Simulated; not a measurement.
# Timings for Li7Al: PBE, HSE06 and more

Li7Al has 8 atoms, and is taken here with a charge of +1 and with spin multiplicity 2. A run at the HSE06/def2-TZVP level (135 basis functions) took 9.0 s, on 4 threads of an Arm Neoverse V2. Every run below took under ten seconds.

Neighbour distances: Li–Al 2.57 to 2.72 Å, Li–Li 2.80 to 3.15 Å. Single points, computed with an electronic-structure code. Settings: def2-TZVP (135 functions); unrestricted. Each run used 4 threads of an Arm Neoverse V2.
- PBE-D4 (no search from other starts; started from an earlier run): 2.3 s; energy −294.64077 hartree
- r²SCAN-D4 (no search from other starts; started from an earlier run): 6.0 s; energy −294.86583 hartree
- HSE06 (also forces): 9.0 s; energy −294.67271 hartree
- PBE0-D4 (no search from other starts; started from an earlier run): 3.9 s; energy −294.68800 hartree

No ratio to PBE-D4 is drawn for r²SCAN-D4, HSE06 or PBE0-D4, because of different settings or a start from an earlier run.

The HSE06 run was launched with `dft run in.yaml --threads 4 --pin off --events-out ev --progress --plain --max-ram 3916MiB`.

Each time is the wall time of a single run on a shared host, where other jobs can slow it. The times of the program are those of a development build of December 2026. Unless noted, its times include a search for a lower state from other starts. Results belong to these settings; their convergence is not shown here.
